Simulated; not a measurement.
The cost of calculations on GeF

The system is a crystal of composition GeF. A run at the r²SCAN level (10 atoms, 12×12×2 k mesh) finished in 14 min, on 1 thread of an Arm Neoverse N1.

Cell: 10 atoms, space group P3m1, edges of 2.995, 2.995 and 21.710 Å, angles of 90°, 90° and 120°, 16.87 Å³ per atom. Single points with forces, stress, bands on a path, DOS, Bader charges, populations and fields on a grid, run with an electronic-structure code. Settings: a 12×12×2 k mesh; no spin polarisation. Each one ran with 1 thread of an Arm Neoverse N1.

Method  Basis        Gap (eV)  Pressure (GPa)  Largest force (eV/Å)  Wall time
PBE     PAW, 420 eV  none      0.0             0.000                 9.4 min
r²SCAN  PAW, 500 eV  none      −3.5            0.524                 14 min

No cost ratio is given, since the runs differ in settings.

The r²SCAN run was launched with:
    dft run input.yaml --threads 1 --pin off --max-ram 2560MiB --backend cpu --events-out ev --progress --plain --runs-dir out

Times are wall-clock times, each measured once on a host shared with other jobs, which makes it rough. The program was a development build of December 2026, and later builds may differ in speed. Results belong to these settings; their convergence is not shown here.
